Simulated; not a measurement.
# ZrH3O3I: results and run times by method

ZrH3O3I has 8 atoms, and is taken here as neutral and with spin multiplicity 1. A run at the r²SCAN-D4/def2-SVP level (114 basis functions) needed 3.3 s, on 2 threads of an Arm Neoverse V1. Every run below took under ten seconds.

Neighbour distances: Zr–I 2.78 Å, Zr–O 1.74 to 2.33 Å, Zr–H 2.49 Å, O–H 0.96 to 0.99 Å. Single points, run with an electronic-structure code. Hardware for each run: 2 threads of an Arm Neoverse V1.

| Method | Basis | Energy (hartree) | HOMO–LUMO gap (eV) | Wall time | Notes |
| --- | --- | --- | --- | --- | --- |
| r²SCAN-D4 | def2-SVP (114 functions) | −572.29134 | 4.07 | 3.3 s | no search from other starts; core potential |
| HF | STO-3G (72 functions) | −10577.43700 | – | 1.3 s |  |

No ratio is drawn from the two times, since the runs differ in settings.

The r²SCAN-D4/def2-SVP run was launched with `dft run input.yaml --threads 2 --pin off --max-ram 5220MiB --events-out events.jsonl --progress --plain --runs-dir runs`.

Each time is the wall time of a single run on a host shared with other jobs, which makes it rough. The times of the program are those of a development build of December 2026. Unless noted, its times include a search for a lower state from other starts. The results hold for the settings shown, and need not be converged.
